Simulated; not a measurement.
# C5H6OS at 3 levels of theory: results, times and hardware

C5H6OS (SMILES C#CC(S)=C(C)O) has 13 atoms, and is taken here as neutral and with spin multiplicity 1. A run at the CCSD(T)/def2-SVP level (132 basis functions) took 82 s, on 2 threads of an AMD EPYC (Zen 3).

Neighbour distances include: C–S 1.79 Å, C–O 1.33 Å, C–C 1.22 to 1.49 Å, S–H 1.36 Å. Single points, computed with an electronic-structure code. Each one ran with 2 threads of an AMD EPYC (Zen 3).
- MP2 (def2-TZVPP, 312 functions; 11 frozen orbitals): 41 s; energy −666.47028 hartree, correlation energy −1.20902 hartree
- CCSD(T) (def2-SVP, 132 functions; 11 frozen orbitals): 82 s; energy −665.88120 hartree, correlation energy −1.06374 hartree

No ratio is drawn from the two times, since the runs differ in settings.

Another geometry was used too. Neighbour distances include: C–S 1.79 Å, C–O 1.36 Å, C–C 1.20 to 1.49 Å, S–H 1.33 Å. Single point, computed with an electronic-structure code. Settings: def2-SVP (132 functions); no search from other starts. r²SCAN-D4 took 6.6 s on 2 threads of an AMD EPYC (Zen 3). Result: energy −666.96734 hartree, HOMO–LUMO gap 3.78 eV.

The CCSD(T)/def2-SVP run was launched with `dft run input.yaml --threads 2 --pin off --max-ram 5220MiB --events-out events.jsonl --progress --plain --runs-dir runs`.

Times are wall-clock times, each measured once on a host shared with other jobs, which makes it rough. The program was a development build of December 2026, and later builds may differ in speed. Unless noted, its times include a search for a lower state from other starts. The results hold for the settings shown, and need not be converged.
